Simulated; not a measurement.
# Timings for SnGe3Te4: PBE and r²SCAN

The system is a crystal of composition SnGe3Te4. A run at the r²SCAN level (8 atoms, 4×4×4 k mesh) took 18 s, on 2 threads of an Arm Neoverse N1. Every run below took under a minute.

Cell: 8 atoms, space group Pm-3m, edges of 6.082 Å, angles of 90°, 28.12 Å³ per atom. Single points with forces and stress, run with an electronic-structure code. Settings: a 4×4×4 k mesh; no spin polarisation. Each one ran with 2 threads of an Arm Neoverse N1.

| Method | Basis | Gap (eV) | Pressure (GPa) | Wall time | Notes |
| --- | --- | --- | --- | --- | --- |
| PBE | PAW, 420 eV | none | 0.9 | 13 s | also bands on a path |
| r²SCAN | PAW, 500 eV | none | 0.0 | 18 s |  |

No ratio is drawn from the two times, since the runs differ in settings.

The r²SCAN run was launched with `dft run input.yaml --threads 2 --pin off --max-ram 3686MiB --backend cpu --events-out ev --progress --plain --runs-dir out`.

Times are wall-clock times, each measured once on a host shared with other jobs, which makes it rough. The program was a development build of December 2026, and later builds may differ in speed. Results belong to these settings; their convergence is not shown here.
